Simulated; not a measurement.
How long does PBE0 take for C2H5AlSi?

C2H5AlSi has 9 atoms, and is taken here as neutral and with spin multiplicity 1. A geometry optimisation at the PBE0-D4/def2-TZVP level (166 basis functions) needed 75 s, on 2 threads of an Arm Neoverse V2. Every run below took under five minutes.

Neighbour distances at the start include: Si–C 1.73 to 1.81 Å, Al–C 1.82 Å, Si–H 1.51 Å, Al–H 1.59 Å. Geometry optimisation, run with an electronic-structure code. Settings: def2-TZVP (166 functions). PBE0-D4 took 75 s on 2 threads of an Arm Neoverse V2. Result: energy −610.74631 hartree, dipole 3.10 D.

Neighbour distances at the start include: Si–C 1.69 Å, Al–C 1.90 Å, Si–H 1.42 Å, Al–H 1.59 Å. Geometry optimisation, computed with an electronic-structure code. Settings: def2-SVP (89 functions). PBE-D4 took 34 s on 2 threads of an Arm Neoverse V2. Result: energy −610.40326 hartree, dipole 4.16 D.

The PBE0-D4/def2-TZVP run was launched with:
    dft run in.yaml --threads 2 --pin off --events-out ev --progress --plain --max-ram 4352MiB

Times are wall-clock times, each measured once on a shared host, where other jobs can slow it. The program was a development build of December 2026, and later builds may differ in speed. Unless noted, its times include a search for a lower state from other starts. Results belong to these settings; their convergence is not shown here.
